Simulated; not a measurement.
# EuAg at 3 levels of theory: results, times and hardware

The system is a crystal of composition EuAg. A relaxation of cell and atoms at the r²SCAN level (8 atoms, 4×4×4 k mesh) finished in 5.5 min, on 8 threads of an Arm Neoverse V2.

Starting cell: 8 atoms, space group Pnma, edges of 8.490, 4.552 and 6.262 Å, angles of 90°, 30.25 Å³ per atom. Relaxations of cell and atoms, run with an electronic-structure code. Further output: populations. Settings: a 4×4×4 k mesh; spin-polarised. Hardware for each run: 8 threads of an Arm Neoverse V2.

| Method | Basis | Relaxed volume (Å³/atom) | Gap (eV) | Net moment (μB) | Wall time |
| --- | --- | --- | --- | --- | --- |
| PBE | PAW, 420 eV | 29.26 | none | 28.71 | 3.4 min |
| PBEsol | PAW, 420 eV | 27.13 | none | 28.72 | 2.7 min |
| r²SCAN | PAW, 500 eV | 28.70 | none | 29.17 | 5.5 min |

No ratio to PBE is drawn for r²SCAN, since the runs differ in settings.

The r²SCAN run was launched with `dft run input.yaml --threads 8 --pin off --max-ram 14336MiB --backend cpu --events-out ev --progress --plain --runs-dir out`.

Times are wall-clock times, each measured once on a shared host, where other jobs can slow it. The program was a development build of December 2026, and later builds may differ in speed. With spin, its times can include a search for a lower state. Some runs may not have reached the lowest state. Results belong to these settings; their convergence is not shown here.
